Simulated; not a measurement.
# What HF and r²SCAN cost for C2H4F3InO

C2H4F3InO has 11 atoms, and is taken here as neutral and with spin multiplicity 1. A run at the r²SCAN-D4/def2-SVP level (130 basis functions) finished in 3.9 s, on 2 threads of an Arm Neoverse V1. Every run below took under ten seconds.

Neighbour distances include: In–F 1.94 Å, In–O 2.08 Å, In–C 2.61 Å, C–F 1.43 Å. Single points, run with an electronic-structure code. Hardware for each run: 2 threads of an Arm Neoverse V1.

| Method | Basis | Energy (hartree) | HOMO–LUMO gap (eV) | Wall time | Notes |
| --- | --- | --- | --- | --- | --- |
| r²SCAN-D4 | def2-SVP (130 functions) | −643.07385 | 5.89 | 3.9 s | no search from other starts; core potential |
| HF | STO-3G (61 functions) | −6128.02506 | – | 0.74 s |  |

No cost ratio is given, since the runs differ in settings.

The r²SCAN-D4/def2-SVP run was launched with `dft run input.yaml --threads 2 --pin off --max-ram 6090MiB --events-out events.jsonl --progress --plain --runs-dir runs`.

Each time is the wall time of a single run on a shared host, where other jobs can slow it. The times of the program are those of a development build of December 2026. Unless noted, its times include a search for a lower state from other starts. The results hold for the settings shown, and need not be converged.
